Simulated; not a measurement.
# C3H5BrN2Si at 3 levels of theory: results, times and hardware

C3H5BrN2Si (SMILES [SiH3]c1c[nH]nc1Br) has 12 atoms, and is taken here as neutral and with spin multiplicity 1. A run at the CCSD(T)/def2-SVP level (145 basis functions) needed 2.1 min, on 2 threads of an AMD EPYC (Zen 3). Every run below took under five minutes.

Neighbour distances include: C–Br 1.88 Å, Si–C 1.87 Å, N–N 1.35 Å, C–N 1.33 to 1.36 Å. Single points, computed with an electronic-structure code. Each run used 2 threads of an AMD EPYC (Zen 3).

| Method | Basis | Energy (hartree) | Correlation energy (hartree) | Wall time | Notes |
| --- | --- | --- | --- | --- | --- |
| MP2 | def2-TZVPP (315 functions) | −3088.09982 | −1.28251 | 53 s | 19 frozen orbitals |
| CCSD(T) | def2-SVP (145 functions) | −3087.27553 | −1.13028 | 2.1 min | 19 frozen orbitals |

No ratio is drawn from the two times, since the runs differ in settings.

Another geometry was used too. Neighbour distances include: C–Br 1.87 Å, Si–C 1.87 Å, N–N 1.33 Å, C–N 1.32 to 1.35 Å. Single point, run with an electronic-structure code. Settings: def2-SVP (145 functions); no search from other starts. r²SCAN-D4 took 13 s on 2 threads of an AMD EPYC (Zen 3). Result: energy −3089.72629 hartree, HOMO–LUMO gap 5.54 eV.

The CCSD(T)/def2-SVP run was launched with `dft run input.yaml --threads 2 --pin off --max-ram 5220MiB --events-out events.jsonl --progress --plain --runs-dir runs`.

Times are wall-clock times, each measured once on a shared host, where other jobs can slow it. The times of the program are those of a development build of December 2026. Unless noted, its times include a search for a lower state from other starts. The results hold for the settings shown, and need not be converged.
